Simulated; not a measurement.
# Timings for CH5NSSi: RPBE and B97

CH5NSSi has 9 atoms, and is taken here with a charge of +1 and with spin multiplicity 2. A run at the B97/def2-TZVPP level (216 basis functions) took 40 s, on 2 threads of an Arm Neoverse V2. Every run below took under a minute.

Neighbour distances include: C–S 1.77 Å, Si–N 1.72 Å, C–N 1.25 Å, S–H 1.34 Å. Single point with forces, computed with an electronic-structure code. Settings: def2-TZVPP (216 functions); unrestricted. B97 took 40 s on 2 threads of an Arm Neoverse V2. Result: energy −783.14106 hartree.

Another geometry was used too. Neighbour distances include: C–S 1.80 Å, Si–N 1.80 Å, C–N 1.29 Å, S–H 1.24 Å. The geometry need not be a minimum. Single point, computed with an electronic-structure code. Settings: cc-pVDZ (89 functions); unrestricted. RPBE took 3.3 s on 2 threads of an Arm Neoverse V2. Result: energy −783.13124 hartree.

The B97/def2-TZVPP run was launched with `dft run in.yaml --threads 2 --pin off --events-out ev --progress --plain --max-ram 4352MiB`.

Each time is the wall time of a single run on a host shared with other jobs, which makes it rough. The program was a development build of December 2026, and later builds may differ in speed. Unless noted, its times include a search for a lower state from other starts. The results hold for the settings shown, and need not be converged.
